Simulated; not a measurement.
# How long does B3LYP take for CH8BP?

CH8BP has 11 atoms, and is taken here as neutral and with spin multiplicity 1. A geometry optimisation at the B3LYP-D4/6-31G* level (65 basis functions) took 63 s, on 1 thread of an Arm Neoverse V1.

Neighbour distances at the start: B–C 1.59 Å, P–H 1.42 Å, C–H 1.09 to 1.11 Å, B–H 1.20 Å. No bond of normal length joins CH5B and PH3, which come within 1.97 Å. Geometry optimisation, computed with an electronic-structure code. Settings: 6-31G* (65 functions). B3LYP-D4 took 63 s on 1 thread of an Arm Neoverse V1. Result: energy −409.09576 hartree, dipole 0.95 D.

Neighbour distances at the start: B–C 1.58 Å, P–H 1.43 Å, C–H 1.10 to 1.11 Å, B–H 1.21 Å. No bond of normal length joins CH5B and PH3, which come within 1.97 Å. Geometry optimisation, computed with an electronic-structure code. Settings: def2-SVP (86 functions). r²SCAN-D4 took 77 s on 2 threads of an Arm Neoverse V1. Result: energy −408.84237 hartree, dipole 0.72 D.

The B3LYP-D4/6-31G* run was launched with `dft run input.yaml --threads 1 --pin off --max-ram 2048MiB --backend cpu --events-out ev --progress --plain --runs-dir out`.

Each time is the wall time of a single run on a host shared with other jobs, which makes it rough. The program was a development build of December 2026, and later builds may differ in speed. Unless noted, its times include a search for a lower state from other starts. Results belong to these settings; their convergence is not shown here.
